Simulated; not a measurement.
MoAgSe2 at 2 levels of theory: results, times and hardware

The system is a crystal of composition MoAgSe2. A run at the r²SCAN+U level (4 atoms, 6×6×6 k mesh) took 30 s, on 4 threads of an Arm Neoverse N1. Every run below took under a minute.

Cell: 4 atoms, space group R-3m, edges of 7.521 Å, angles of 30.4°, 24.19 Å³ per atom. Single points with forces, stress and populations, run with an electronic-structure code. Settings: a 6×6×6 k mesh; spin-polarised.

Method    Basis        Gap (eV)  Pressure (GPa)  Largest force (eV/Å)  Net moment (μB)  Wall time  Hardware                    Notes
PBEsol    PAW, 420 eV  none      −12.5           0.043                 0.00             4.5 s      2 threads, Arm Neoverse V2  total moment held
r²SCAN+U  PAW, 500 eV  1.28      −3.9            0.576                 3.00             30 s       4 threads, Arm Neoverse N1  U = 3 eV on Mo

No ratio is drawn from the two times, since the runs differ in hardware and settings.

The r²SCAN+U run was launched with:
    dft run input.yaml --threads 4 --pin off --max-ram 6144MiB --backend cpu --events-out ev --progress --plain --runs-dir out

Times are wall-clock times, each measured once on a shared host, where other jobs can slow it. The program was a development build of December 2026, and later builds may differ in speed. Gaps are read on the k mesh, which can miss the band edges. The results hold for the settings shown, and need not be converged.
